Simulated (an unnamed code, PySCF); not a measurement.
# Timings for InHSeClF: PBE, B3LYP and more

InHSeClF (SMILES [F][In]([Cl])[SeH]) has 5 atoms, and is taken here as neutral and with spin multiplicity 1. A run at the B3LYP/def2-TZVP level (172 basis functions) took 31 s in the unnamed code, on 1 thread of an Arm Neoverse V2.

Neighbour distances: In–Se 2.47 Å, In–Cl 2.30 Å, In–F 1.94 Å, Se–H 1.47 Å. Single points, run with the unnamed code.

| Method | Basis | Energy (hartree) | Correlation energy (hartree) | HOMO–LUMO gap (eV) | Dipole (D) | Wall time | Hardware | Notes |
| --- | --- | --- | --- | --- | --- | --- | --- | --- |
| PBE | def2-SVP (95 functions) | −3151.28006 | – | 3.45 | 2.25 | 10 s | 1 thread, Arm Neoverse V2 | core potential; also forces |
| HF | STO-3G (60 functions) | −8609.78852 | – | 12.92 | – | 1.8 s | 1 thread, Intel Xeon Platinum 8488C (Sapphire Rapids) |  |
| B3LYP | def2-TZVP (172 functions) | −3152.63239 | – | 4.90 | 2.48 | 31 s | 1 thread, Arm Neoverse V2 | core potential; also forces |
| PBE0 | def2-SVP (95 functions) | −3151.39393 | – | 5.48 | 2.32 | 14 s | 1 thread, Arm Neoverse V2 | core potential; also forces |
| MRCISD+Q(8,8) | STO-3G (60 functions) | −8609.87587 | – | – | – | 14 s | 1 thread, Intel Xeon Platinum 8488C (Sapphire Rapids) |  |
| SC-NEVPT2(8,8) | STO-3G (60 functions) | −8609.86819 | – | – | – | 13 s | 1 thread, Intel Xeon Platinum 8488C (Sapphire Rapids) |  |
| CCSD(T) | STO-3G (60 functions) | −8609.87527 | −0.08675 | – | – | 1.6 s | 1 thread, Intel Xeon Platinum 8488C (Sapphire Rapids) | 33 frozen orbitals |

With matching settings and hardware, CCSD(T)/STO-3G took about 0.11 times as long as MRCISD+Q(8,8)/STO-3G. A ratio under one can come from fewer iterations or a quieter host.

The geometry is the same as above. Single points, computed with PySCF 2.14.0. Each one ran with 1 thread of an Intel Xeon at 2.7 GHz.

| Method | Basis | Energy (hartree) | Correlation energy (hartree) | HOMO–LUMO gap (eV) | Dipole (D) | Notes |
| --- | --- | --- | --- | --- | --- | --- |
| PBE | def2-SVP (95 functions) | −3151.28006 | – | 3.45 | 2.25 | core potential; also forces |
| HF | def2-SVP (95 functions) | −3148.16978 | – | 11.52 | 2.33 | core potential; also forces |
| PBE0 | def2-SVP (95 functions) | −3151.39393 | – | 5.48 | 2.32 | core potential; also forces |
| CCSD(T) | STO-3G (60 functions) | −8609.87528 | −0.08675 | – | – | 33 frozen orbitals |

No ratio to PBE/def2-SVP is drawn for PBE0/def2-SVP or CCSD(T)/STO-3G, because of different settings or possibly different loads on the hosts.

The B3LYP/def2-TZVP run was launched with `dft run input.yaml --threads 1 --pin off --max-ram 2610MiB --events-out events.jsonl --progress --plain --runs-dir runs`.

Times are wall-clock times, each measured once on a shared host, where other jobs can slow it. The times of the unnamed code are those of a development build of December 2026. Unless noted, its times include a search for a lower state from other starts. The results hold for the settings shown, and need not be converged.
